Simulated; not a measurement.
# The cost of calculations on In2Ga2P4

In2Ga2P4 has 8 atoms, and is taken here as neutral and with spin multiplicity 1. A run at the MP2/def2-SVP level (188 basis functions) finished in 9.0 s, on 4 threads of an Arm Neoverse V1, building on an earlier run.

Neighbour distances: In–P 2.82 to 3.05 Å, Ga–P 2.45 to 2.71 Å, P–P 2.18 to 2.32 Å. Single points, run with an electronic-structure code. Settings: no search from other starts; core potential; started from an earlier run. Hardware for each run: 4 threads of an Arm Neoverse V1.

| Method | Basis | Energy (hartree) | Correlation energy (hartree) | HOMO–LUMO gap (eV) | Dipole (D) | Wall time | Notes |
| --- | --- | --- | --- | --- | --- | --- | --- |
| PBE-D4 | def2-TZVP (344 functions) | −5594.47759 | – | 1.95 | 0.89 | 15 s | also forces |
| B97M-V | def2-TZVP (344 functions) | −5594.53742 | – | 2.11 | – | 48 s |  |
| r²SCAN-D4 | def2-TZVP (344 functions) | −5595.64537 | – | 2.17 | – | 31 s |  |
| LC-ωPBE | def2-TZVP (344 functions) | −5594.64965 | – | 7.08 | – | 21 s |  |
| PBE0-D4 | def2-TZVP (344 functions) | −5594.63070 | – | 3.29 | – | 37 s |  |
| MP2 | def2-SVP (188 functions) | −5588.07218 | −1.03135 | – | – | 9.0 s | 46 frozen orbitals |

No ratio to PBE-D4/def2-TZVP is drawn for the higher levels, since the runs differ in settings.

The MP2/def2-SVP run was launched with `dft run in.yaml --threads 4 --pin off --events-out ev --progress --plain --max-ram 4787MiB`.

Times are wall-clock times, each measured once on a host shared with other jobs, which makes it rough. The times of the program are those of a development build of December 2026. Results belong to these settings; their convergence is not shown here.
